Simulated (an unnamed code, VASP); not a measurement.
B32P32H: results and run times by method

The system is a supercell of composition B32P32H with a charge of +1 per cell. A run at the HSE06 level (65 atoms, 1×1×1 shifted k mesh) finished in 8.3 min in VASP, with 1 MPI rank on an Intel Xeon (Emerald Rapids).

Cell: 65 atoms, edges of 9.040 Å, angles of 90°, 11.37 Å³ per atom. Single points with forces and stress, computed with VASP 6.6.1. Settings: a 1×1×1 shifted k mesh; no spin polarisation; symmetry off. Each run used 1 MPI rank on an Intel Xeon (Emerald Rapids).

Method  Basis                  Largest force (eV/Å)  Wall time  Notes
PBEsol  PAW (B, H, P), 420 eV  0.055                 1.8 min
r²SCAN  PAW (B, H, P), 460 eV  0.425                 6.5 min
HSE06   PAW (B, H, P), 420 eV  0.453                 8.3 min    PRECFOCK = Fast

With matching settings and hardware, HSE06 took about 4.7 times as long as PBEsol. No ratio to PBEsol is drawn for r²SCAN, since the runs differ in settings. The times of r²SCAN and HSE06 include a first step with PBE, which took 1.9 min and 1.7 min.

The cell is the same as above. Single points with forces and populations, run with the unnamed code. Settings: no spin polarisation. Hardware for each run: one NVIDIA H100 GPU and 2 threads of an AMD EPYC 7R13 (Zen 3).

Method  Basis        k mesh         Gap (eV)  Largest force (eV/Å)  Notes
PBEsol  PAW, 420 eV  2×2×2 shifted  1.34      0.288
r²SCAN  PAW, 500 eV  1×1×1 shifted  1.65      0.377                 symmetry off; also analysis of states

Each step of the HSE06 run was launched with:
    mpirun -np 1 vasp_std > vasp.out

Times are wall-clock times, each measured once on a shared host, where other jobs can slow it. Gaps lie between the cell's highest filled and lowest empty level on the k mesh. The results hold for the settings shown, and need not be converged.
